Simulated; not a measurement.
# C4H10F2Si: results and run times by method

C4H10F2Si (SMILES CCC(F)C(F)[SiH3]) has 17 atoms, and is taken here as neutral and with spin multiplicity 1. A run at the CCSD(T)/def2-SVP level (152 basis functions) needed 53 s, on 4 threads of an Arm Neoverse V1. Every run below took under a minute.

Neighbour distances include: Si–C 1.92 Å, C–F 1.40 Å, C–C 1.52 to 1.53 Å, Si–H 1.49 Å. Single points, computed with an electronic-structure code. Each run used 4 threads of an Arm Neoverse V1.

| Method | Basis | Energy (hartree) | Correlation energy (hartree) | Wall time | Notes |
| --- | --- | --- | --- | --- | --- |
| MP2 | def2-TZVPP (368 functions) | −646.56078 | −1.31240 | 18 s | 11 frozen orbitals |
| CCSD(T) | def2-SVP (152 functions) | −645.86261 | −1.13755 | 53 s | 11 frozen orbitals |

No ratio is drawn from the two times, since the runs differ in settings.

Another geometry was used too. Neighbour distances include: Si–C 1.93 Å, C–F 1.39 Å, C–C 1.52 to 1.53 Å, Si–H 1.45 to 1.46 Å. Single point, computed with an electronic-structure code. Settings: def2-SVP (152 functions); no search from other starts. r²SCAN-D4 took 2.6 s on 4 threads of an Arm Neoverse V1. Result: energy −647.03060 hartree.

The CCSD(T)/def2-SVP run was launched with `dft run input.yaml --threads 4 --pin off --max-ram 7830MiB --events-out events.jsonl --progress --plain --runs-dir runs`.

Times are wall-clock times, each measured once on a host shared with other jobs, which makes it rough. The program was a development build of December 2026, and later builds may differ in speed. Unless noted, its times include a search for a lower state from other starts. The results hold for the settings shown, and need not be converged.
